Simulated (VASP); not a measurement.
# How long does r²SCAN take for BeTe?

The system is a periodic cell of composition BeTe. A run at the r²SCAN level (128 atoms, 1×1×1 k mesh) took 58 min in VASP, with 4 MPI ranks on an Intel Xeon Platinum 8259CL (Cascade Lake).

Cell: 128 atoms, space group F-43m, edges of 15.853 Å, angles of 60°, 22.01 Å³ per atom. Single points with forces and stress, computed with VASP 6.6.1. Settings: a 1×1×1 k mesh; no spin polarisation.

| Method | Basis | Gap (eV) | Pressure (GPa) | Wall time | Hardware |
| --- | --- | --- | --- | --- | --- |
| PBEsol | PAW (Be, Te), 600 eV | 1.80 | 0.5 | 7.3 min | 4 MPI ranks, AMD EPYC 7R43 (Zen 3) |
| r²SCAN | PAW (Be, Te), 660 eV | 2.29 | 2.4 | 58 min | 4 MPI ranks, Intel Xeon Platinum 8259CL (Cascade Lake) |

No ratio is drawn from the two times, since the runs differ in hardware and settings. The time of r²SCAN includes a first step with PBE, which took 17 min.

Each step of the r²SCAN run was launched with `mpirun -np 4 vasp_gam > vasp.out`.

Each time is the wall time of a single run on a shared host, where other jobs can slow it. Gaps are read on the k mesh, which can miss the band edges. Results belong to these settings; their convergence is not shown here.
